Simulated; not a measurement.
# Mg3Cl4: results and run times by method

Mg3Cl4 has 7 atoms, and is taken here with a charge of +1 and with spin multiplicity 2. A run at the CCSD(T)/def2-SVP level (126 basis functions) needed 1.8 min, on 4 threads of an Arm Neoverse V1, building on an earlier run.

Neighbour distances: Mg–Cl 2.30 to 2.56 Å, Mg–Mg 3.06 Å. Single points, computed with an electronic-structure code. Settings: unrestricted; no search from other starts; started from an earlier run. Each one ran with 4 threads of an Arm Neoverse V1.

| Method | Basis | Energy (hartree) | Correlation energy (hartree) | Wall time | Notes |
| --- | --- | --- | --- | --- | --- |
| PBE-D4 | def2-TZVP (244 functions) | −2440.10604 | – | 8.0 s | also forces |
| r²SCAN-D4 | def2-TZVP (244 functions) | −2441.04069 | – | 20 s |  |
| B3LYP-D4 | def2-TZVP (244 functions) | −2441.35672 | – | 20 s |  |
| PBE0-D4 | def2-TZVP (244 functions) | −2440.31419 | – | 26 s |  |
| r²SCAN0-D4 | def2-TZVP (244 functions) | −2441.01334 | – | 37 s |  |
| MP2 | def2-TZVP (244 functions) | −2438.36612 | −1.30315 | 11 s | 23 frozen orbitals |
| CCSD(T) | def2-SVP (126 functions) | −2436.91503 | −0.67833 | 1.8 min | 23 frozen orbitals |

No ratio to PBE-D4/def2-TZVP is drawn for the higher levels, since the runs differ in settings.

The CCSD(T)/def2-SVP run was launched with `dft run in.yaml --threads 4 --pin off --events-out ev --progress --plain --max-ram 4787MiB`.

Each time is the wall time of a single run on a shared host, where other jobs can slow it. The program was a development build of December 2026, and later builds may differ in speed. Results belong to these settings; their convergence is not shown here.
